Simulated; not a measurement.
# What PBE and CCSD(T) cost for CH3BClSi

CH3BClSi has 7 atoms, and is taken here with a charge of +1 and with spin multiplicity 1. A run at the CCSD(T)/def2-TZVPP level (188 basis functions) needed 29 s, on 2 threads of an Arm Neoverse V2. Every run below took under a minute.

Neighbour distances include: C–Cl 1.65 Å, Si–C 1.71 Å, B–Si 2.03 Å, B–C 1.48 Å. Single points, computed with an electronic-structure code. Settings: def2-TZVPP (188 functions). Each run used 2 threads of an Arm Neoverse V2.
- PBE-D4: 1.8 s; energy −813.70028 hartree
- r²SCAN-D4: 3.7 s; energy −814.02436 hartree
- B3LYP-D4: 2.3 s; energy −814.16648 hartree
- PBE0-D4: 2.4 s; energy −813.76772 hartree, HOMO–LUMO gap 5.50 eV
- ωB97M-V: 7.5 s; energy −814.04482 hartree
- CCSD(T) (12 frozen orbitals): 29 s; energy −813.02258 hartree, correlation energy −0.61494 hartree

With matching settings and hardware, r²SCAN-D4 took about 2.1 times as long as PBE-D4, ωB97M-V about 4.2 times and CCSD(T) about 16 times.

The CCSD(T) run was launched with `dft run in.yaml --threads 2 --pin off --events-out ev --progress --plain --max-ram 4352MiB`.

Times are wall-clock times, each measured once on a shared host, where other jobs can slow it. The program was a development build of December 2026, and later builds may differ in speed. Unless noted, its times include a search for a lower state from other starts. The results hold for the settings shown, and need not be converged.
